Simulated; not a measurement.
# How long does B3LYP take for C2H8AlNO2?

C2H8AlNO2 (SMILES [CH3][AlH][C](N)(O)O) has 14 atoms, and is taken here as neutral and with spin multiplicity 1. A geometry optimisation at the B3LYP-D4/STO-3G level (42 basis functions) took 2.0 min, on 1 thread of an Arm Neoverse V2. Every run below took under ten minutes.

Neighbour distances at the start include: Al–C 1.99 to 2.05 Å, C–O 1.38 to 1.42 Å, C–N 1.40 Å, Al–H 1.60 Å. Geometry optimisations, run with an electronic-structure code. Settings: STO-3G (42 functions).

| Method | Energy (hartree) | Dipole (D) | Wall time | Hardware |
| --- | --- | --- | --- | --- |
| B3LYP-D4 | −521.99765 | 2.50 | 2.0 min | 1 thread, Arm Neoverse V2 |
| PBE0-D4 | −521.59811 | 2.46 | 5.2 min | 1 thread, AMD EPYC (Zen 3) |

No cost ratio is given, since the runs differ in hardware.

The B3LYP-D4 run was launched with `dft run input.yaml --threads 1 --pin off --max-ram 2048MiB --backend cpu --events-out ev --progress --plain --runs-dir out`.

Each time is the wall time of a single run on a shared host, where other jobs can slow it. The program was a development build of December 2026, and later builds may differ in speed. Unless noted, its times include a search for a lower state from other starts. Results belong to these settings; their convergence is not shown here.
